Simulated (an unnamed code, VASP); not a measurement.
# BaO at 8 levels of theory: results, times and hardware

The system is a crystal of composition BaO. A run at the G₀W₀@PBE level (4 atoms, 6×6×2 k mesh) took 14 min in the unnamed code, on 2 threads of an Arm Neoverse V2.

Cell: 4 atoms, space group P6_3/mmc, edges of 3.787, 3.787 and 6.617 Å, angles of 90°, 90° and 120°, 20.54 Å³ per atom. Single points, computed with the unnamed code. Settings: no spin polarisation.

| Method | Basis | k mesh | Gap (eV) | Pressure (GPa) | Correlation energy (eV/atom) | Wall time | Hardware | Notes |
| --- | --- | --- | --- | --- | --- | --- | --- | --- |
| PBE | PAW, 420 eV | 12×12×4 | 2.53 | 1.2 | – | 4.1 s | 2 threads, Arm Neoverse V2 | also forces, stress, bands on a path and fields on a grid |
| r²SCAN | PAW, 500 eV | 6×6×4 | 2.90 | 0.0 | – | 2.7 s | 2 threads, Arm Neoverse V2 | also forces and stress |
| HF | PAW, 420 eV | 6×6×4 | 11.32 | 4.8 | – | 2.0 min | 2 threads, Arm Neoverse V2 | also forces, stress and bands on a path |
| HSE06 | PAW, 420 eV | 6×6×4 | 3.81 | −0.4 | – | 64 s | 4 threads, Intel Xeon Platinum 8488C (Sapphire Rapids) | also forces, stress and bands on a path |
| PBE0 | PAW, 420 eV | 6×6×4 | 4.53 | −0.4 | – | 1.7 min | 2 threads, Arm Neoverse V2 | also forces, stress and bands on a path |
| RPA@PBE | norm-conserving potentials, 1240 eV | 6×6×2 | – | – | −13.462 | 15 min | 1 × NVIDIA H100 + 2 threads, AMD EPYC 7R13 (Zen 3) | response to 223 eV, extrapolated |
| G₀W₀@PBE | PAW, 420 eV | 6×6×2 | 3.65 | – | – | 14 min | 2 threads, Arm Neoverse V2 | 608 empty bands; screening to 220 eV; contour deformation |

With matching settings and hardware, PBE0 took about 0.88 times as long as HF. A ratio under one can come from fewer iterations or a quieter host. No ratio to HF is drawn for HSE06, RPA@PBE or G₀W₀@PBE, since the runs differ in hardware or settings. The 3.65 eV of G₀W₀@PBE is a quasiparticle gap; its starting point has 2.53 eV.

Starting cell: 4 atoms, space group P6_3/mmc, edges of 4.550, 4.550 and 5.621 Å, angles of 90°, 90° and 120°, 25.20 Å³ per atom. Relaxations of cell and atoms, computed with VASP 6.6.1. Settings: a 6×6×4 k mesh; no spin polarisation. Each run used 1 MPI rank on an Intel Xeon 6975P-C (Granite Rapids).

| Method | Basis | Relaxed volume (Å³/atom) | Gap (eV) |
| --- | --- | --- | --- |
| PBEsol | PAW (Ba_sv, O), 600 eV | 24.73 | 2.15 |
| r²SCAN | PAW (Ba_sv, O), 660 eV | 25.41 | 2.52 |

r²SCAN includes a first relaxation with PBE.

Another cell: 4 atoms, space group P6_3/mmc, edges of 3.819, 3.819 and 6.654 Å, angles of 90°, 90° and 120°, 21.01 Å³ per atom. Single points, computed with the unnamed code. Settings: plane waves to 420 eV with PAW; no spin polarisation.

| Method | k mesh | Gap (eV) | Pressure (GPa) | Wall time | Hardware | Notes |
| --- | --- | --- | --- | --- | --- | --- |
| PBE | 6×6×4 | 2.52 | −0.3 | 2.4 s | 2 threads, Arm Neoverse N1 | also forces and stress |
| PBE0 | 6×6×4 | 4.52 | −2.0 | 32 s | 1 × NVIDIA H100 + 2 threads, AMD EPYC 7R13 (Zen 3) | also forces, stress and bands on a path |
| G₀W₀@PBE | 6×6×2 | 3.64 | – | 15 s | 1 × NVIDIA H100 + 2 threads, AMD EPYC 7R13 (Zen 3) | 622 empty bands; screening to 220 eV; contour deformation |

No ratio to PBE is drawn for PBE0 or G₀W₀@PBE, since the runs differ in hardware and settings. From PBE to PBE0 the gap goes from 2.52 to 4.52 eV. The 3.64 eV of G₀W₀@PBE is a quasiparticle gap; its starting point has 2.51 eV.

Starting cell: 4 atoms, space group P6_3/mmc, edges of 3.787, 3.787 and 6.617 Å, angles of 90°, 90° and 120°, 20.54 Å³ per atom. Relaxation of cell and atoms, computed with the unnamed code. Settings: plane waves to 420 eV with PAW; a 6×6×2 k mesh; no spin polarisation. HSE06 took 64 s on 2 threads of an Arm Neoverse V2. Result: relaxed volume 20.43 Å³/atom, gap 3.81 eV.

The G₀W₀@PBE (CPU) run was launched with `dft run input.yaml --threads 2 --pin off --max-ram 2211MiB --backend cpu --events-out ev --progress --plain --runs-dir out`.

Times are wall-clock times, each measured once on a shared host, where other jobs can slow it. Other jobs may have used the GPU too. The unnamed code was a development build of December 2026, and later builds may differ in speed. Gaps are read on the k mesh, which can miss the band edges. The results hold for the settings shown, and need not be converged.
